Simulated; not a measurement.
# Ta11SiN19: results and run times by method

The system is a supercell of composition Ta11SiN19 with a charge of +1 per cell. A run at the HSE06 level (31 atoms, 1×1×1 shifted k mesh) needed 58 s, on 8 threads of an Intel Xeon Platinum 8488C (Sapphire Rapids), building on an earlier run. Every run below took under a minute.

Cell: 31 atoms, edges of 5.462, 10.924 and 10.235 Å, angles of 90°, 90° and 138.4°, 13.07 Å³ per atom. Single points with forces, computed with an electronic-structure code. Settings: a 1×1×1 shifted k mesh; spin-polarised; total moment held. Each run used 8 threads of an Intel Xeon Platinum 8488C (Sapphire Rapids).

| Method | Basis | Gap (eV) | Largest force (eV/Å) | Net moment (μB) | Wall time | Notes |
| --- | --- | --- | --- | --- | --- | --- |
| LDA | PAW (an earlier set), 420 eV | 0.15 | 0.190 | 1.00 | 5.4 s |  |
| r²SCAN | PAW (an earlier set), 500 eV | 0.42 | 0.258 | 1.00 | 13 s |  |
| HSE06 | PAW (an earlier set), 420 eV | 1.03 | 0.293 | 1.00 | 58 s | started from an earlier run; also populations, field gradients and analysis of states |

No ratio to LDA is drawn for r²SCAN or HSE06, since the runs differ in settings. The gap is 0.88 eV wider with HSE06 than with LDA. At one k point in this cell, the results of HSE06 may be off.

The HSE06 run was launched with `dft run input.yaml --threads 8 --pin off --max-ram 19783MiB --backend cpu --events-out ev --progress --plain --runs-dir out`.

Times are wall-clock times, each measured once on a host shared with other jobs, which makes it rough. The program was a development build of December 2026, and later builds may differ in speed. With spin, its times can include a search for a lower state. Gaps lie between the cell's highest filled and lowest empty level on the k mesh. The 1×1×1 mesh is coarse, and a denser one would cost more. The results hold for the settings shown, and need not be converged.
